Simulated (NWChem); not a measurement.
# Timings for C4H6S: HF, B3LYP and more

C4H6S has 11 atoms, and is taken here with a charge of +1 and with spin multiplicity 2. A run at the B3LYP/6-31G* level (86 basis functions) took 63 s in NWChem, on 1 thread of an AMD EPYC 9R45 (Zen 5).

Neighbour distances: C–S 1.82 Å, C–C 1.32 to 1.49 Å, C–H 1.08 to 1.09 Å. Single points, run with NWChem 7.3.0. Settings: unrestricted. Each one ran with 1 thread of an AMD EPYC 9R45 (Zen 5).

| Method | Basis | Energy (hartree) | Wall time |
| --- | --- | --- | --- |
| HF | 3-21G (61 functions) | −549.35721 | 9.3 s |
| B3LYP | 6-31G* (86 functions) | −553.89364 | 63 s |
| M06-2X | 6-31G* (86 functions) | −553.77051 | 92 s |
| PBE0 | 6-31G* (86 functions) | −553.55062 | 64 s |

No ratio to HF/3-21G is drawn for B3LYP/6-31G*, M06-2X/6-31G* or PBE0/6-31G*, since the runs differ in settings.

The B3LYP/6-31G* run was launched with `python run.py`.

Times are wall-clock times, each measured once on a host shared with other jobs, which makes it rough. The results hold for the settings shown, and need not be converged.
